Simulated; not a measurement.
# What PBE and r²SCAN cost for Ca2Al2O3

The system is a crystal of composition Ca2Al2O3. A run at the r²SCAN level (7 atoms, 6×6×6 k mesh) took 7.0 s, on 1 thread of an Intel Xeon 6975P-C (Granite Rapids).

Cell: 7 atoms, space group R-3m, edges of 5.212 Å, angles of 62.4°, 15.05 Å³ per atom. Single points with forces and stress, computed with an electronic-structure code. Settings: a 6×6×6 k mesh; no spin polarisation. Each one ran with 1 thread of an Intel Xeon 6975P-C (Granite Rapids).

| Method | Basis | Gap (eV) | Pressure (GPa) | Largest force (eV/Å) | Wall time |
| --- | --- | --- | --- | --- | --- |
| PBE | PAW, 420 eV | none | 0.0 | 0.005 | 3.8 s |
| r²SCAN | PAW, 500 eV | none | −2.7 | 0.457 | 7.0 s |

No ratio is drawn from the two times, since the runs differ in settings.

The r²SCAN run was launched with `dft run input.yaml --threads 1 --pin off --max-ram 2560MiB --backend cpu --events-out ev --progress --plain --runs-dir out`.

Times are wall-clock times, each measured once on a shared host, where other jobs can slow it. The program was a development build of December 2026, and later builds may differ in speed. Results belong to these settings; their convergence is not shown here.
